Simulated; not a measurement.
The cost of calculations on InSnSiH2F

InSnSiH2F has 6 atoms, and is taken here as neutral and with spin multiplicity 1. A run at the r²SCAN-D4/def2-SVP level (94 basis functions) took 2.9 s, on 1 thread of an Intel Xeon Platinum 8259CL (Cascade Lake).

Neighbour distances: Sn–Si 2.42 Å, In–F 2.16 Å, Si–H 1.48 to 1.50 Å. No bond of normal length joins InF and SnSiH2, which come within 2.54 Å. Single points, computed with an electronic-structure code. Each one ran with 1 thread of an Intel Xeon Platinum 8259CL (Cascade Lake).

Method     Basis                    Energy (hartree)  HOMO–LUMO gap (eV)  Wall time  Notes
r²SCAN-D4  def2-SVP (94 functions)  −794.91784        2.00                2.9 s      no search from other starts; core potential
HF         STO-3G (70 functions)    −12030.83915      –                   3.9 s

No ratio is drawn from the two times, since the runs differ in settings.

The r²SCAN-D4/def2-SVP run was launched with:
    dft run input.yaml --threads 1 --pin off --max-ram 2610MiB --events-out events.jsonl --progress --plain --runs-dir runs

Times are wall-clock times, each measured once on a host shared with other jobs, which makes it rough. The times of the program are those of a development build of December 2026. Unless noted, its times include a search for a lower state from other starts. Results belong to these settings; their convergence is not shown here.
